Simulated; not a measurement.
C3H4Mg at 6 levels of theory: results, times and hardware

C3H4Mg has 8 atoms, and is taken here as neutral and with spin multiplicity 1. A run at the CCSD(T)/def2-TZVPP level (181 basis functions) took 62 s, on 2 threads of an Arm Neoverse V2. Every run below took under five minutes.

Neighbour distances: Mg–C 2.03 to 2.28 Å, C–C 1.34 to 1.51 Å, C–H 1.09 to 1.10 Å. The geometry need not be a minimum. Single points, computed with an electronic-structure code. Settings: def2-TZVPP (181 functions). Each one ran with 2 threads of an Arm Neoverse V2.

Method     Energy (hartree)  Correlation energy (hartree)  HOMO–LUMO gap (eV)  Wall time  Notes
PBE-D4     −316.48257        –                             –                   2.3 s
r²SCAN-D4  −316.66024        –                             –                   4.0 s
B3LYP-D4   −316.79213        –                             –                   2.3 s
PBE0-D4    −316.50887        –                             4.22                2.8 s
ωB97M-V    −316.68753        –                             –                   9.0 s
CCSD(T)    −316.23588        −0.75701                      –                   62 s       4 frozen orbitals

At the same numerical settings on the same kind of machine, r²SCAN-D4 took about 1.8 times as long as PBE-D4, ωB97M-V about 4.0 times and CCSD(T) about 27 times.

The CCSD(T) run was launched with:
    dft run in.yaml --threads 2 --pin off --events-out ev --progress --plain --max-ram 4352MiB

Each time is the wall time of a single run on a shared host, where other jobs can slow it. The times of the program are those of a development build of December 2026. Unless noted, its times include a search for a lower state from other starts. Results belong to these settings; their convergence is not shown here.
